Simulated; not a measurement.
# Timings for VN: PBE, RPA@PBE and more

VN has 2 atoms, and is taken here with a charge of +1 and with spin multiplicity 6, which need not be its ground state. A run at the RPA@PBE/def2-SVP level (45 basis functions) finished in 21 s, on 1 thread of an AMD EPYC 7R13 (Zen 3).

Neighbour distances: V–N 1.62 Å. Single points, computed with an electronic-structure code. Settings: def2-SVP (45 functions); unrestricted. Each run used 1 thread of an AMD EPYC 7R13 (Zen 3).

| Method | Energy (hartree) | Correlation energy (hartree) | Wall time | Notes |
| --- | --- | --- | --- | --- |
| BLYP | −998.09560 | – | 25 s |  |
| PBE | −997.77903 | – | 21 s |  |
| r²SCAN | −998.01824 | – | 75 s |  |
| HF | −996.77214 | – | 4.7 s |  |
| B3LYP | −998.08313 | – | 12 s |  |
| PBE0 | −997.80206 | – | 15 s |  |
| ωB97M-V | −997.98752 | – | 31 s |  |
| B2PLYP | −997.74443 | – | 36 s | 10 frozen orbitals |
| RPA@PBE | −997.06153 | −0.34408 | 21 s | 10 frozen orbitals |

No ratio to PBE is drawn for the higher levels, because of searches for a lower state.

The RPA@PBE run was launched with `dft run in.yaml --threads 1 --pin off --events-out ev --progress --plain --max-ram 4096MiB --backend cpu`.

Times are wall-clock times, each measured once on a shared host, where other jobs can slow it. The times of the program are those of a development build of December 2026. Unless noted, its times include a search for a lower state from other starts. The results hold for the settings shown, and need not be converged.
